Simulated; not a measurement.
C2H2N2O: results and run times by method

C2H2N2O (SMILES N=C1N=CO1) has 7 atoms, and is taken here as neutral and with spin multiplicity 1. A run at the PBE0-D4/def2-SVP level (80 basis functions) needed 4.2 s, on 1 thread of an Arm Neoverse N1. Every run below took under ten seconds.

Neighbour distances: C–O 1.38 to 1.42 Å, C–N 1.26 to 1.55 Å, N–H 1.06 Å, C–H 1.09 Å. Single point with forces, run with an electronic-structure code. Settings: def2-SVP (80 functions). CAM-B3LYP-D4 took 2.4 s on 1 thread of an Intel Xeon Platinum 8488C (Sapphire Rapids). Result: energy −261.74548 hartree, dipole 1.64 D.

Another geometry was used too. Neighbour distances: C–O 1.38 to 1.41 Å, C–N 1.27 to 1.53 Å, N–H 1.06 Å, C–H 1.09 Å. Single point with forces, computed with an electronic-structure code. Settings: def2-SVP (80 functions). PBE0-D4 took 4.2 s on 1 thread of an Arm Neoverse N1. Result: energy −261.57116 hartree, dipole 1.64 D.

The PBE0-D4 run was launched with:
    dft run input.yaml --threads 1 --pin off --max-ram 2560MiB --backend cpu --events-out ev --progress --plain --runs-dir out

Times are wall-clock times, each measured once on a host shared with other jobs, which makes it rough. The times of the program are those of a development build of December 2026. Unless noted, its times include a search for a lower state from other starts. Results belong to these settings; their convergence is not shown here.
